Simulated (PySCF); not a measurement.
# C6H8OSi at 2 levels of theory: results, times and hardware

C6H8OSi (SMILES Oc1ccccc1[SiH3]) has 16 atoms, and is taken here as neutral and with spin multiplicity 1. An NMR calculation at the ωB97X-D/pcSseg-1 level (183 basis functions) took 55 s in PySCF, on 1 thread of an Intel Xeon Platinum 8488C (Sapphire Rapids). Every run below took under a minute.

Neighbour distances include: Si–C 1.88 Å, C–O 1.36 Å, C–C 1.38 to 1.40 Å, Si–H 1.46 to 1.47 Å. NMR calculation, run with PySCF 2.14.0 (with in-house routines). Settings: pcSseg-1 (183 functions); density fitting; continuum solvent, tetrahydrofuran. ωB97X-D took 55 s on 1 thread of an Intel Xeon Platinum 8488C (Sapphire Rapids). Result: mean C shielding 50.6 ppm, mean H shielding 25.70 ppm, HOMO–LUMO gap 9.63 eV.

Another geometry was used too. Neighbour distances include: Si–C 1.89 Å, C–O 1.38 Å, C–C 1.38 to 1.40 Å, Si–H 1.45 to 1.46 Å. Single point, run with PySCF 2.14.0 (with in-house routines). Settings: def2-SVP (156 functions); density fitting. OLYP took 26 s on 1 thread of an Intel Xeon Platinum 8488C (Sapphire Rapids). Result: energy −597.71571 hartree, HOMO–LUMO gap 4.32 eV, dipole 2.93 D.

Each time is the wall time of a single run on a host shared with other jobs, which makes it rough. Results belong to these settings; their convergence is not shown here.
